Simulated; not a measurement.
# How long does CCSD(T) take for BeGaH3SO?

BeGaH3SO has 7 atoms, and is taken here as neutral and with spin multiplicity 1. A run at the CCSD(T)/def2-TZVP level (153 basis functions) finished in 41 s, on 2 threads of an Arm Neoverse V1. Every run below took under a minute.

Neighbour distances include: Ga–O 2.07 Å, Be–Ga 2.65 Å, Be–S 1.96 Å, Be–O 1.57 Å. Single points, run with an electronic-structure code. Each one ran with 2 threads of an Arm Neoverse V1.

| Method | Basis | Energy (hartree) | Correlation energy (hartree) | HOMO–LUMO gap (eV) | Dipole (D) | Wall time | Notes |
| --- | --- | --- | --- | --- | --- | --- | --- |
| PBE0 | def2-TZVPD (189 functions) | −2414.48781 | – | 4.87 | 4.01 | 6.6 s | also forces |
| CCSD(T) | def2-TZVP (153 functions) | −2412.95163 | −0.75756 | – | – | 41 s | 15 frozen orbitals |

No ratio is drawn from the two times, since the runs differ in settings.

The CCSD(T)/def2-TZVP run was launched with `dft run input.yaml --threads 2 --pin off --max-ram 4350MiB --events-out events.jsonl --progress --plain --runs-dir runs`.

Each time is the wall time of a single run on a shared host, where other jobs can slow it. The program was a development build of December 2026, and later builds may differ in speed. Unless noted, its times include a search for a lower state from other starts. The results hold for the settings shown, and need not be converged.
